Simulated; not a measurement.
# The cost of calculations on CaCl2

CaCl2 has 3 atoms, and is taken here with a charge of +1 and with spin multiplicity 2. A run at the CCSD(T)/def2-TZVPP level (120 basis functions) took 33 s, on 4 threads of an Intel Xeon at 2.5 GHz, building on an earlier run. Every run below took under a minute.

Neighbour distances: Ca–Cl 2.46 Å. Single points, computed with an electronic-structure code. Settings: unrestricted. Each run used 4 threads of an Intel Xeon at 2.5 GHz.

| Method | Basis | Energy (hartree) | Correlation energy (hartree) | Wall time | Notes |
| --- | --- | --- | --- | --- | --- |
| PBE-D4 | def2-TZVP (110 functions) | −1597.22914 | – | 4.6 s | no search from other starts; started from an earlier run |
| r²SCAN-D4 | def2-TZVP (110 functions) | −1597.72632 | – | 10 s | no search from other starts; started from an earlier run |
| PBE0-D4 | def2-TZVP (110 functions) | −1597.33339 | – | 15 s |  |
| CCSD(T) | def2-TZVPP (120 functions) | −1596.21797 | −0.60750 | 33 s | 15 frozen orbitals; no search from other starts; started from an earlier run |

No ratio to PBE-D4/def2-TZVP is drawn for r²SCAN-D4/def2-TZVP, PBE0-D4/def2-TZVP or CCSD(T)/def2-TZVPP, because of different settings or a start from an earlier run.

The CCSD(T)/def2-TZVPP run was launched with `dft run in.yaml --threads 4 --pin off --events-out ev --progress --plain --max-ram 3916MiB`.

Each time is the wall time of a single run on a host shared with other jobs, which makes it rough. The times of the program are those of a development build of December 2026. Unless noted, its times include a search for a lower state from other starts. Results belong to these settings; their convergence is not shown here.
